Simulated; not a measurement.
# The cost of calculations on AlSi2SbH

AlSi2SbH (SMILES [SiH][Al+][Si]#[Sb]) has 5 atoms, and is taken here with a charge of +1 and with spin multiplicity 1. A run at the r²SCAN-D4/def2-SVP level (85 basis functions) took 1.9 s, on 1 thread of an Intel Xeon 6975P-C (Granite Rapids).

Neighbour distances: Si–Sb 2.42 Å, Al–Si 2.38 to 2.41 Å, Si–H 1.57 Å. Single points, run with an electronic-structure code. Each one ran with 1 thread of an Intel Xeon 6975P-C (Granite Rapids).
- r²SCAN-D4 (def2-SVP, 85 functions; no search from other starts; core potential): 1.9 s; energy −1061.65386 hartree, HOMO–LUMO gap 0.56 eV
- HF (STO-3G, 55 functions): 2.0 s; energy −7061.84788 hartree

No cost ratio is given, since the runs differ in settings.

The r²SCAN-D4/def2-SVP run was launched with `dft run input.yaml --threads 1 --pin off --max-ram 2610MiB --events-out events.jsonl --progress --plain --runs-dir runs`.

Times are wall-clock times, each measured once on a shared host, where other jobs can slow it. The program was a development build of December 2026, and later builds may differ in speed. Unless noted, its times include a search for a lower state from other starts. Results belong to these settings; their convergence is not shown here.
